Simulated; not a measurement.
# What PBE and CCSD(T) cost for C3H7BOS

C3H7BOS (SMILES C=COB(C)S) has 13 atoms, and is taken here as neutral and with spin multiplicity 1. A run at the CCSD(T)/def2-TZVPP level (295 basis functions) needed 6.3 min, on 4 threads of an Intel Xeon Platinum 8375C (Ice Lake). Every run below took under ten minutes.

Neighbour distances include: B–S 1.81 Å, C–O 1.36 Å, B–O 1.37 Å, C–C 1.32 Å. Single points, run with an electronic-structure code. Each run used 4 threads of an Intel Xeon Platinum 8375C (Ice Lake).

| Method | Basis | Energy (hartree) | Correlation energy (hartree) | HOMO–LUMO gap (eV) | Dipole (D) | Wall time | Notes |
| --- | --- | --- | --- | --- | --- | --- | --- |
| PBE-D4 | def2-TZVPP (295 functions) | −616.50962 | – | 4.69 | 1.31 | 2.6 s | also forces |
| r²SCAN-D4 | def2-TZVPP (295 functions) | −616.80542 | – | 5.19 | 1.38 | 4.3 s | also forces |
| PBE0-D4 | def2-TZVPP (295 functions) | −616.56326 | – | 6.80 | – | 3.0 s |  |
| ωB97M-V | def2-TZVPP (295 functions) | −616.83913 | – | 11.02 | 1.44 | 11 s | also forces |
| ωB97X-V | def2-TZVPP (295 functions) | −616.82991 | – | 11.29 | – | 7.0 s |  |
| B2PLYP | def2-TZVPP (295 functions) | −616.64491 | – | – | – | 5.5 s | 10 frozen orbitals |
| MP2 | def2-QZVPP (565 functions) | −616.01915 | −1.07747 | – | – | 23 s | 10 frozen orbitals |
| CCSD(T) | def2-TZVPP (295 functions) | −616.02457 | −1.10402 | – | – | 6.3 min | 10 frozen orbitals |

At the same numerical settings on the same kind of machine, r²SCAN-D4/def2-TZVPP took about 1.6 times as long as PBE-D4/def2-TZVPP, and ωB97M-V/def2-TZVPP about 4.0 times. No ratio to PBE-D4/def2-TZVPP is drawn for the other higher levels, since the runs differ in settings.

The CCSD(T)/def2-TZVPP run was launched with `dft run in.yaml --threads 4 --pin off --events-out ev --progress --plain --max-ram 10444MiB`.

Times are wall-clock times, each measured once on a host shared with other jobs, which makes it rough. The program was a development build of December 2026, and later builds may differ in speed. Unless noted, its times include a search for a lower state from other starts. Results belong to these settings; their convergence is not shown here.
